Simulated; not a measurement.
# C3H4Cd at 3 levels of theory: results, times and hardware

C3H4Cd has 8 atoms, and is taken here as neutral and with spin multiplicity 3, which need not be its ground state. A run at the PBE0-D4/def2-TZVP level (157 basis functions) needed 48 s, on 4 threads of an AMD EPYC 7B13 (Zen 3).

Neighbour distances: Cd–C 2.05 to 2.10 Å, C–C 1.22 Å, C–H 1.08 to 1.10 Å. Single points, computed with an electronic-structure code. Settings: def2-TZVP (157 functions); unrestricted; no search from other starts; core potential. Each run used 4 threads of an AMD EPYC 7B13 (Zen 3).
- PBE-D4 (started from an earlier run): 8.5 s; energy −284.12011 hartree
- r²SCAN-D4 (started from an earlier run): 29 s; energy −284.26372 hartree
- PBE0-D4: 48 s; energy −284.12221 hartree

No ratio to PBE-D4 is drawn for r²SCAN-D4 or PBE0-D4, because of different settings or a start from an earlier run.

The PBE0-D4 run was launched with `dft run in.yaml --threads 4 --pin off --events-out ev --progress --plain --max-ram 3916MiB`.

Times are wall-clock times, each measured once on a shared host, where other jobs can slow it. The program was a development build of December 2026, and later builds may differ in speed. The results hold for the settings shown, and need not be converged.
